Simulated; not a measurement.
# CH3O: results and run times by method

CH3O has 5 atoms, and is taken here with a charge of +1 and with spin multiplicity 1. A geometry optimisation at the PBE0-D4/def2-TZVPP level (104 basis functions) took 4.9 s, on 2 threads of an Intel Xeon Platinum 8488C (Sapphire Rapids). Every run below took under a minute.

Neighbour distances at the start: C–O 1.12 Å, C–H 1.11 Å. No bond of normal length joins CHO, H and H, which come within 0.78 Å. Geometry optimisations, computed with an electronic-structure code.
- PBE-D4 (def2-SVP, 43 functions): 8.7 s on 2 threads of an Intel Xeon at 2.5 GHz (Skylake/Cascade Lake); energy −114.50519 hartree
- HF (6-31G*, 36 functions): 11 s on 2 threads of an Intel Xeon at 2.5 GHz (Skylake/Cascade Lake); energy −114.09360 hartree
- PBE0-D4 (def2-TZVPP, 104 functions): 4.9 s on 2 threads of an Intel Xeon Platinum 8488C (Sapphire Rapids); energy −114.64060 hartree

No ratio to PBE-D4/def2-SVP is drawn for PBE0-D4/def2-TZVPP, since the runs differ in hardware and settings.

The PBE0-D4/def2-TZVPP run was launched with `dft run input.yaml --threads 2 --pin off --max-ram 5120MiB --backend cpu --events-out ev --progress --plain --runs-dir out`.

Each time is the wall time of a single run on a host shared with other jobs, which makes it rough. The times of the program are those of a development build of December 2026. Unless noted, its times include a search for a lower state from other starts. Results belong to these settings; their convergence is not shown here.
